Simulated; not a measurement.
# Timings for CuInBGeH2F: HF and r²SCAN

CuInBGeH2F has 7 atoms, and is taken here as neutral and with spin multiplicity 1. A run at the r²SCAN-D4/def2-SVP level (127 basis functions) finished in 2.3 s, on 2 threads of an Intel Xeon 6975P-C (Granite Rapids). Every run below took under a minute.

Neighbour distances include: In–Ge 2.97 Å, Cu–In 3.14 Å, Cu–Ge 2.79 Å, In–F 2.41 Å. Single points, computed with an electronic-structure code. Each one ran with 2 threads of an Intel Xeon 6975P-C (Granite Rapids).

| Method | Basis | Energy (hartree) | HOMO–LUMO gap (eV) | Wall time | Notes |
| --- | --- | --- | --- | --- | --- |
| r²SCAN-D4 | def2-SVP (127 functions) | −4032.95014 | 1.59 | 2.3 s | no search from other starts; core potential |
| HF | STO-3G (75 functions) | −9478.41882 | – | 11 s |  |

No ratio is drawn from the two times, since the runs differ in settings.

The r²SCAN-D4/def2-SVP run was launched with `dft run input.yaml --threads 2 --pin off --max-ram 4350MiB --events-out events.jsonl --progress --plain --runs-dir runs`.

Times are wall-clock times, each measured once on a host shared with other jobs, which makes it rough. The times of the program are those of a development build of December 2026. Unless noted, its times include a search for a lower state from other starts. The results hold for the settings shown, and need not be converged.
